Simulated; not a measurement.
# What LDA and CCSD(T) cost for CH4ClF2MoNO

CH4ClF2MoNO (SMILES C[N]=[Mo]([OH])([F])([F])[Cl]) has 11 atoms, and is taken here as neutral and with spin multiplicity 1. A run at the CCSD(T)/def2-SVP level (139 basis functions) needed 16 s, on 4 threads of an AMD EPYC 9R45 (Zen 5). Every run below took under a minute.

Neighbour distances include: Mo–Cl 2.29 Å, Mo–F 1.84 to 1.90 Å, Mo–O 1.84 Å, Mo–N 1.72 Å. Single points, computed with an electronic-structure code. Settings: core potential. Each one ran with 4 threads of an AMD EPYC 9R45 (Zen 5).

| Method | Basis | Energy (hartree) | Correlation energy (hartree) | HOMO–LUMO gap (eV) | Dipole (D) | Wall time | Notes |
| --- | --- | --- | --- | --- | --- | --- | --- |
| LDA | def2-TZVPP (309 functions) | −894.77145 | – | 3.49 | – | 1.0 s |  |
| SVWN5 | def2-TZVPP (309 functions) | −894.79376 | – | – | – | 0.95 s |  |
| B97M-V | def2-TZVPP (309 functions) | −898.74602 | – | 3.94 | – | 5.5 s |  |
| r²SCAN-D4 | def2-TZVPP (309 functions) | −898.81396 | – | 3.83 | 6.23 | 3.0 s | also forces |
| HF | def2-mTZVP (167 functions) | −895.59588 | – | – | 7.75 | 1.2 s | also forces |
| HSE06-D4 | def2-TZVPP (309 functions) | −898.38446 | – | 4.86 | – | 2.6 s |  |
| PBE0-D4 | def2-TZVPP (309 functions) | −898.40902 | – | 5.64 | – | 2.4 s |  |
| ωB97X-V | def2-TZVPP (309 functions) | −898.70037 | – | 10.13 | – | 5.5 s |  |
| PBE-QIDH | def2-TZVPP (309 functions) | −898.21015 | – | – | – | 4.9 s | 10 frozen orbitals |
| MP2 | def2-TZVPP (309 functions) | −897.62923 | −1.94890 | – | – | 3.9 s | 10 frozen orbitals |
| RPA@PBE | def2-TZVPP (309 functions) | −898.40033 | −2.84274 | – | – | 4.8 s | 10 frozen orbitals |
| CCSD(T) | def2-SVP (139 functions) | −896.52417 | −1.49671 | – | – | 16 s | 10 frozen orbitals |

On like hardware and at like settings, PBE-QIDH/def2-TZVPP took about 4.9 times as long as LDA/def2-TZVPP, MP2/def2-TZVPP about 3.9 times and RPA@PBE/def2-TZVPP about 4.8 times. No ratio to LDA/def2-TZVPP is drawn for r²SCAN-D4/def2-TZVPP or CCSD(T)/def2-SVP, since the runs differ in settings.

The CCSD(T)/def2-SVP run was launched with `dft run in.yaml --threads 4 --pin off --events-out ev --progress --plain --max-ram 11315MiB`.

Each time is the wall time of a single run on a host shared with other jobs, which makes it rough. The program was a development build of December 2026, and later builds may differ in speed. Unless noted, its times include a search for a lower state from other starts. Results belong to these settings; their convergence is not shown here.
